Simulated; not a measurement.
# The cost of calculations on C3H12AsIn

C3H12AsIn has 17 atoms, and is taken here as neutral and with spin multiplicity 3, which need not be its ground state. A run at the PBE0-D4/def2-TZVP level (263 basis functions) needed 94 s, on 4 threads of an Arm Neoverse V1. Every run below took under five minutes.

Neighbour distances: In–As 2.81 Å, C–As 1.96 Å, In–H 1.75 Å, C–H 1.11 Å. Single points, run with an electronic-structure code. Settings: def2-TZVP (263 functions); unrestricted; no search from other starts; core potential. Each one ran with 4 threads of an Arm Neoverse V1.
- PBE-D4 (started from an earlier run): 17 s; energy −2546.86528 hartree
- r²SCAN-D4 (started from an earlier run): 66 s; energy −2547.34676 hartree
- PBE0-D4: 94 s; energy −2546.94173 hartree

No ratio to PBE-D4 is drawn for r²SCAN-D4 or PBE0-D4, because of different settings or a start from an earlier run.

The PBE0-D4 run was launched with `dft run in.yaml --threads 4 --pin off --events-out ev --progress --plain --max-ram 4787MiB`.

Each time is the wall time of a single run on a host shared with other jobs, which makes it rough. The program was a development build of December 2026, and later builds may differ in speed. Results belong to these settings; their convergence is not shown here.
